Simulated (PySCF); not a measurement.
# What PBE and CCSD(T) cost for Si2NH9OF2

Si2NH9OF2 has 15 atoms, and is taken here as neutral and with spin multiplicity 1. A run at the CCSD(T)/def2-SVP level (137 basis functions) took 2.1 min in PySCF, on 4 threads of an AMD EPYC 7R43 (Zen 3). Every run below took under five minutes.

Neighbour distances include: Si–F 1.61 to 1.97 Å, Si–N 1.77 to 1.83 Å, Si–H 1.48 to 1.51 Å, O–H 0.96 to 1.14 Å. No bond of normal length joins Si2NH6F2 and H3O, which come within 1.21 Å. The geometry comes from a search for a transition state. Single points, run with PySCF 2.14.0. Settings: density fitting. Each one ran with 4 threads of an AMD EPYC 7R43 (Zen 3).

| Method | Basis | Energy (hartree) | Correlation energy (hartree) | HOMO–LUMO gap (eV) | Dipole (D) | Wall time | Notes |
| --- | --- | --- | --- | --- | --- | --- | --- |
| PBE-D4 | def2-TZVPP (334 functions) | −913.70210 | – | 5.34 | 4.77 | 23 s |  |
| SVWN5 | def2-TZVPP (334 functions) | −909.73926 | – | 5.15 | 4.84 | 17 s |  |
| r²SCAN-D4 | def2-TZVPP (334 functions) | −914.14281 | – | 6.10 | 4.88 | 43 s |  |
| B3LYP-D4 | def2-TZVPP (334 functions) | −914.41008 | – | 7.12 | 4.92 | 23 s |  |
| PBE0-D4 | def2-TZVPP (334 functions) | −913.76314 | – | 7.54 | 4.93 | 24 s |  |
| ωB97M-V | def2-TZVPP (334 functions) | −914.18631 | – | 11.39 | 4.94 | 88 s |  |
| PBE-QIDH | def2-TZVPP (334 functions) | −913.55120 | – | – | – | 18 s | 14 frozen orbitals |
| MP2 | def2-TZVPP (334 functions) | −912.83217 | −1.28318 | – | – | 5.7 s | 14 frozen orbitals |
| CCSD(T) | def2-SVP (137 functions) | −911.98326 | −1.06671 | – | – | 2.1 min | 14 frozen orbitals |

On like hardware and at like settings, ωB97M-V/def2-TZVPP took about 3.7 times as long as PBE-D4/def2-TZVPP, PBE-QIDH/def2-TZVPP about 0.76 times and MP2/def2-TZVPP about 0.24 times. A ratio under one can come from fewer iterations or a quieter host. No ratio to PBE-D4/def2-TZVPP is drawn for CCSD(T)/def2-SVP, since the runs differ in settings.

The CCSD(T)/def2-SVP run was launched with `python input.py`.

Times are wall-clock times, each measured once on a shared host, where other jobs can slow it. The results hold for the settings shown, and need not be converged.
